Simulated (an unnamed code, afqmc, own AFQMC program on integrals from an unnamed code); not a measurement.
How long does CCSDT(Q) take for BSiH2?

BSiH2 has 4 atoms, and is taken here as neutral and with spin multiplicity 4, which need not be its ground state. A run at the CCSDT(Q)/cc-pVTZ level (92 basis functions) finished in 11 s in the unnamed code, on one NVIDIA H100 GPU and 2 threads of an AMD EPYC 7R13 (Zen 3).

Neighbour distances: B–Si 1.92 Å, Si–H 1.51 Å, B–H 1.19 Å. The geometry need not be a minimum. Single points, run with the unnamed code.

Method          Basis                       Energy (hartree)  Correlation energy (hartree)  Wall time  Hardware                                            Notes
LDA             cc-pVTZ (92 functions)      −313.90333        –                             8.5 s      1 × NVIDIA H100 + 2 threads, AMD EPYC 7R13 (Zen 3)  unrestricted
PBE             cc-pVTZ (92 functions)      −315.18425        –                             4.7 s      1 × NVIDIA H100 + 2 threads, AMD EPYC 7R13 (Zen 3)  unrestricted
B97M-V          cc-pVTZ (92 functions)      −315.31649        –                             4.4 s      1 × NVIDIA H100 + 2 threads, AMD EPYC 7R13 (Zen 3)  unrestricted
r²SCAN          cc-pVTZ (92 functions)      −315.33934        –                             7.0 s      1 × NVIDIA H100 + 2 threads, AMD EPYC 7R13 (Zen 3)  unrestricted
HF              cc-pVTZ (92 functions)      −314.65839        –                             0.54 s     1 thread, AMD EPYC 7R13 (Zen 3)                     unrestricted
B3LYP           cc-pVTZ (92 functions)      −315.40259        –                             1.9 s      1 × NVIDIA H100 + 2 threads, AMD EPYC 7R13 (Zen 3)  unrestricted
PBE0            cc-pVTZ (92 functions)      −315.21978        –                             6.5 s      1 × NVIDIA H100 + 2 threads, AMD EPYC 7R13 (Zen 3)  unrestricted
ωB97M-V         cc-pVTZ (92 functions)      −315.32968        –                             7.0 s      1 × NVIDIA H100 + 2 threads, AMD EPYC 7R13 (Zen 3)  unrestricted
B2PLYP          cc-pVTZ (92 functions)      −315.22423        –                             3.8 s      1 × NVIDIA H100 + 2 threads, AMD EPYC 7R13 (Zen 3)  6 frozen orbitals; unrestricted
RPA@PBE         cc-pVTZ (92 functions)      −314.98792        −0.35258                      4.1 s      1 × NVIDIA H100 + 2 threads, AMD EPYC 7R13 (Zen 3)  6 frozen orbitals; unrestricted
SC-NEVPT2(5,5)  cc-pVTZ (92 functions)      −314.81091        –                             4.8 s      1 × NVIDIA H100 + 2 threads, AMD EPYC 7R13 (Zen 3)  frozen core; restricted open-shell
CCSD(T)         cc-pVTZ (92 functions)      −314.85439        −0.19599                      8.0 s      1 × NVIDIA H100 + 2 threads, AMD EPYC 7R13 (Zen 3)  6 frozen orbitals; unrestricted
CCSD(T)         def2-QZVPP (187 functions)  −314.86994        −0.20538                      4.5 s      1 × NVIDIA H100 + 2 threads, AMD EPYC 7R13 (Zen 3)  6 frozen orbitals; unrestricted
CCSDT(Q)        cc-pVTZ (92 functions)      −314.85629        −0.19790                      11 s       1 × NVIDIA H100 + 2 threads, AMD EPYC 7R13 (Zen 3)  6 frozen orbitals; unrestricted
CCSDTQ          6-31G (26 functions)        −314.68252        −0.09515                      10 s       1 × NVIDIA H100 + 2 threads, AMD EPYC 7R13 (Zen 3)  6 frozen orbitals; unrestricted
full CI         6-31G (26 functions)        −314.68252        –                             4.2 s      1 × NVIDIA H100 + 2 threads, AMD EPYC 7R13 (Zen 3)  6 frozen orbitals; restricted open-shell

No ratio to PBE/cc-pVTZ is drawn for the higher levels, because of different settings or searches for a lower state. CCSDT(Q)/cc-pVTZ lies 1.90 millihartree below CCSD(T)/cc-pVTZ.

The geometry is the same as above. Single points, run with afqmc (an in-house AFQMC program). Settings: unrestricted; 9 correlated electrons; integrals made beforehand.

Method    Basis                   Energy (hartree)  Hardware                                            Notes
AFQMC/HF  cc-pVDZ (42 functions)  −314.80799        1 thread, Arm Neoverse V1                           phaseless, with the HF trial state; statistical error 1.25 millihartree
AFQMC/HF  cc-pVTZ (92 functions)  −314.85506        1 × NVIDIA H100 + 2 threads, AMD EPYC 7R13 (Zen 3)  phaseless, with the HF trial state; statistical error 0.89 millihartree

The CCSDT(Q)/cc-pVTZ run was launched with:
    dft run in.yaml --threads 2 --pin off --events-out ev --progress --plain --max-ram 24576MiB --backend cuda --devices 0, --max-vram 18GiB

Times are wall-clock times, each measured once on a host shared with other jobs, which makes it rough. Other jobs may have used the GPU too. The unnamed code was a development build of December 2026, and later builds may differ in speed. Unless noted, its times include a search for a lower state from other starts. Results belong to these settings; their convergence is not shown here.
